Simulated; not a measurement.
# Timings for C2H11BN2Si: r²SCAN, CCSD(T) and more

C2H11BN2Si (SMILES NB(N)CC[SiH3]) has 17 atoms, and is taken here as neutral and with spin multiplicity 1. A run at the CCSD(T)/def2-SVP level (143 basis functions) finished in 6.3 s, on 4 threads of an Intel Xeon 6975P-C (Granite Rapids).

Neighbour distances include: Si–C 1.89 Å, C–C 1.54 Å, B–N 1.42 Å, B–C 1.59 Å. Single points, computed with an electronic-structure code. Each one ran with 4 threads of an Intel Xeon 6975P-C (Granite Rapids).
- MP2 (def2-TZVPP, 351 functions; 10 frozen orbitals): 4.5 s; energy −505.85767 hartree, correlation energy −1.01079 hartree
- CCSD(T) (def2-SVP, 143 functions; 10 frozen orbitals): 6.3 s; energy −505.42104 hartree, correlation energy −0.91864 hartree

No ratio is drawn from the two times, since the runs differ in settings.

Another geometry was used too. Neighbour distances include: Si–C 1.90 Å, C–C 1.54 Å, B–N 1.40 Å, B–C 1.60 Å. Single point, computed with an electronic-structure code. Settings: def2-SVP (143 functions); no search from other starts. r²SCAN-D4 took 0.84 s on 4 threads of an Intel Xeon 6975P-C (Granite Rapids). Result: energy −506.36024 hartree.

The CCSD(T)/def2-SVP run was launched with `dft run input.yaml --threads 4 --pin off --max-ram 7830MiB --events-out events.jsonl --progress --plain --runs-dir runs`.

Each time is the wall time of a single run on a host shared with other jobs, which makes it rough. The times of the program are those of a development build of December 2026. Unless noted, its times include a search for a lower state from other starts. The results hold for the settings shown, and need not be converged.
